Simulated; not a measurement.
How long does r²SCAN take for BSiH2OICl?

BSiH2OICl (SMILES [BH]O[SiH](Cl)I) has 7 atoms, and is taken here as neutral and with spin multiplicity 2. A run at the r²SCAN-D4/def2-SVP level (100 basis functions) took 3.9 s, on 2 threads of an Arm Neoverse V1. Every run below took under ten seconds.

Neighbour distances include: Si–I 2.47 Å, Si–Cl 2.00 Å, Si–O 1.61 Å, B–O 1.30 Å. Single points, run with an electronic-structure code. Settings: unrestricted. Each one ran with 2 threads of an Arm Neoverse V1.

Method     Basis                     Energy (hartree)  Wall time  Notes
r²SCAN-D4  def2-SVP (100 functions)  −1148.45274       3.9 s      no search from other starts; core potential
HF         STO-3G (57 functions)     −7690.34900       0.80 s

No cost ratio is given, since the runs differ in settings.

The r²SCAN-D4/def2-SVP run was launched with:
    dft run input.yaml --threads 2 --pin off --max-ram 4350MiB --events-out events.jsonl --progress --plain --runs-dir runs

Times are wall-clock times, each measured once on a shared host, where other jobs can slow it. The times of the program are those of a development build of December 2026. Unless noted, its times include a search for a lower state from other starts. Results belong to these settings; their convergence is not shown here.
